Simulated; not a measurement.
# What PBE and HSE06 cost for Cd36PS35

The system is a supercell of composition Cd36PS35 with a charge of +1 per cell. A run at the HSE06 level (72 atoms, 1×1×1 shifted k mesh) finished in 3.0 min, on one NVIDIA H100 GPU and 4 threads of an AMD EPYC 7R13 (Zen 3), building on an earlier run. Every run below took under five minutes.

Cell: 72 atoms, edges of 12.492, 12.492 and 13.535 Å, angles of 90°, 90° and 120°, 25.40 Å³ per atom. Single points with forces, computed with an electronic-structure code. Settings: a 1×1×1 shifted k mesh; no spin polarisation. Each run used one NVIDIA H100 GPU and 4 threads of an AMD EPYC 7R13 (Zen 3).

| Method | Basis | Gap (eV) | Largest force (eV/Å) | Wall time | Notes |
| --- | --- | --- | --- | --- | --- |
| PBE | PAW (an earlier set), 420 eV | 0.03 | 0.012 | 3.3 s | started from an earlier run |
| r²SCAN | PAW (an earlier set), 500 eV | 0.03 | 0.045 | 6.5 s |  |
| HSE06 | PAW (an earlier set), 420 eV | – | 0.363 | 3.0 min | started from an earlier run; also populations and analysis of states |

No ratio to PBE is drawn for r²SCAN or HSE06, since the runs differ in settings. At one k point in this cell, the results of HSE06 may be off.

Each time is the wall time of a single run on a shared host, where other jobs can slow it. Other jobs may have used the GPU too. The program was a development build of December 2026, and later builds may differ in speed. Gaps lie between the cell's highest filled and lowest empty level on the k mesh. Results belong to these settings; their convergence is not shown here.
